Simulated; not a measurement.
# The cost of calculations on CH3BF2S

CH3BF2S has 8 atoms, and is taken here with a charge of +1 and with spin multiplicity 2. A run at the CCSD(T)/def2-TZVPP level (208 basis functions) took 3.5 s, on one NVIDIA H100 GPU and 2 threads of an AMD EPYC 7R13 (Zen 3).

Neighbour distances: C–S 1.81 Å, B–S 1.79 Å, B–F 1.32 Å, C–H 1.09 Å. Single points, run with an electronic-structure code. Settings: unrestricted.

| Method | Basis | Energy (hartree) | Correlation energy (hartree) | Wall time | Hardware | Notes |
| --- | --- | --- | --- | --- | --- | --- |
| PBE-D4 | def2-TZVPP (208 functions) | −662.10154 | – | 3.7 s | 2 threads, AMD EPYC 7R13 (Zen 3) |  |
| r²SCAN-D4 | def2-TZVPP (208 functions) | −662.40440 | – | 6.5 s | 2 threads, AMD EPYC 7R13 (Zen 3) |  |
| B3LYP-D4 | def2-TZVPP (208 functions) | −662.57942 | – | 4.8 s | 2 threads, AMD EPYC 7R13 (Zen 3) |  |
| PBE0-D4 | def2-TZVPP (208 functions) | −662.14031 | – | 5.5 s | 2 threads, AMD EPYC 7R13 (Zen 3) |  |
| ωB97M-V | def2-TZVPP (208 functions) | −662.44672 | – | 14 s | 2 threads, AMD EPYC 7R13 (Zen 3) |  |
| B2PLYP | def2-TZVPP (208 functions) | −662.25682 | – | 8.0 s | 2 threads, AMD EPYC 7R13 (Zen 3) | 9 frozen orbitals |
| MP2 | def2-QZVPP (388 functions) | −661.65580 | −0.97673 | 2.8 s | 1 × NVIDIA H100 + 2 threads, AMD EPYC 7R13 (Zen 3) | 9 frozen orbitals |
| CCSD(T) | def2-TZVPP (208 functions) | −661.62237 | −0.96659 | 3.5 s | 1 × NVIDIA H100 + 2 threads, AMD EPYC 7R13 (Zen 3) | 9 frozen orbitals |

No ratio to PBE-D4/def2-TZVPP is drawn for the higher levels, because of different hardware or settings or searches for a lower state.

The CCSD(T)/def2-TZVPP run was launched with `dft run in.yaml --threads 2 --pin off --events-out ev --progress --plain --max-ram 22528MiB --backend cuda --devices 0, --max-vram 18GiB`.

Each time is the wall time of a single run on a shared host, where other jobs can slow it. Other jobs may have used the GPU too. The times of the program are those of a development build of December 2026. Unless noted, its times include a search for a lower state from other starts. The results hold for the settings shown, and need not be converged.
